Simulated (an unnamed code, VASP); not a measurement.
# The cost of calculations on BeLu2Te4

The system is a crystal of composition BeLu2Te4. A relaxation of cell and atoms at the r²SCAN+rVV10 level (7 atoms, 8×8×8 k mesh) took 1.9 min in the unnamed code, on 4 threads of an Arm Neoverse V2.

Starting cell: 7 atoms, space group I4/mmm, edges of 8.723 Å, angles of 148.1°, 148.1° and 45.8°, 26.43 Å³ per atom. Relaxation of cell and atoms, computed with the unnamed code. Settings: plane waves to 500 eV with PAW; an 8×8×8 k mesh; no spin polarisation. r²SCAN+rVV10 took 1.9 min on 4 threads of an Arm Neoverse V2. Result: relaxed volume 27.11 Å³/atom, no gap.

The cell is the same as at the start above. Single point with forces and stress, run with VASP 6.6.1. Settings: plane waves to 600 eV with PAW (Be, Lu, Te); a 6×6×6 k mesh; no spin polarisation; PBEsol with 1 MPI rank on an Intel Xeon. Result: no gap, pressure 0.2 GPa, largest force 0.014 eV/Å.

The r²SCAN+rVV10 run was launched with `dft run input.yaml --threads 4 --pin off --max-ram 4608MiB --backend cpu --events-out ev --progress --plain --runs-dir out`.

Times are wall-clock times, each measured once on a shared host, where other jobs can slow it. The times of the unnamed code are those of a development build of December 2026. The results hold for the settings shown, and need not be converged.
